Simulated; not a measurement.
# WTe2: results and run times by method

The system is a crystal of composition WTe2. A run at the G₀W₀@HSE06 level (6 atoms, 6×6×2 k mesh) finished in 79 s, on one NVIDIA H100 GPU and 2 threads of an AMD EPYC 7R13 (Zen 3).

Cell: 6 atoms, space group P6_3/mmc, edges of 3.562, 3.562 and 14.847 Å, angles of 90°, 90° and 120°, 27.18 Å³ per atom. Single points, computed with an electronic-structure code. Settings: no spin polarisation.

| Method | Basis | k mesh | Gap (eV) | Pressure (GPa) | Largest force (eV/Å) | Wall time | Hardware | Notes |
| --- | --- | --- | --- | --- | --- | --- | --- | --- |
| PBE | PAW, 420 eV | 6×6×2 | 0.95 | 1.2 | 0.277 | 4.4 s | 1 thread, Intel Xeon 6975P-C (Granite Rapids) | also forces and stress |
| r²SCAN | PAW, 500 eV | 9×9×2 | 1.05 | 0.0 | 0.003 | 73 s | 1 thread, Intel Xeon at 2.3 GHz | also forces, stress, bands on a path and band characters |
| HSE06 | PAW, 420 eV | 6×6×2 | 1.34 | −2.0 | 0.214 | 93 s | 1 × NVIDIA H100 + 2 threads, AMD EPYC 7R13 (Zen 3) | also forces, stress and bands on a path |
| PBE0 | PAW, 420 eV | 6×6×2 | 1.97 | −2.0 | 0.201 | 67 s | 1 × NVIDIA H100 + 2 threads, AMD EPYC 7R13 (Zen 3) | also forces, stress and bands on a path |
| G₀W₀@HSE06 | PAW, 420 eV | 6×6×2 | 1.42 | – | – | 79 s | 1 × NVIDIA H100 + 2 threads, AMD EPYC 7R13 (Zen 3) | 370 empty bands; screening to 100 eV; contour deformation |
| G₀W₀@PBEsol | PAW, 420 eV | 6×6×2 | 1.26 | – | – | 57 s | 1 × NVIDIA H100 + 2 threads, AMD EPYC 7R13 (Zen 3) | 820 empty bands; screening to 170 eV; contour deformation |

No ratio to PBE is drawn for the higher levels, since the runs differ in hardware and settings. The gap is 0.39 eV wider with HSE06 than with PBE. The 1.42 eV of G₀W₀@HSE06 is a quasiparticle gap; its starting point has 1.34 eV.

Starting cell: 6 atoms, space group P6_3/mmc, edges of 3.500, 3.500 and 13.743 Å, angles of 90°, 90° and 120°, 24.30 Å³ per atom. Relaxations of cell and atoms, computed with an electronic-structure code. Settings: a 12×12×2 k mesh; no spin polarisation. Each run used 2 threads of an AMD EPYC 7R13 (Zen 3).

| Method | Basis | Relaxed volume (Å³/atom) | Gap (eV) | Wall time |
| --- | --- | --- | --- | --- |
| PBE-D4 | PAW, 420 eV | 24.33 | 0.77 | 23 s |
| r²SCAN+rVV10 | PAW, 500 eV | 25.68 | 1.04 | 78 s |

No cost ratio is given, since the runs differ in settings.

The r²SCAN+rVV10 run was launched with `dft run input.yaml --threads 2 --pin off --max-ram 18432MiB --backend cpu --events-out ev --progress --plain --runs-dir out`.

Times are wall-clock times, each measured once on a host shared with other jobs, which makes it rough. Other jobs may have used the GPU too. The times of the program are those of a development build of December 2026. Gaps are read on the k mesh, which can miss the band edges. Results belong to these settings; their convergence is not shown here.
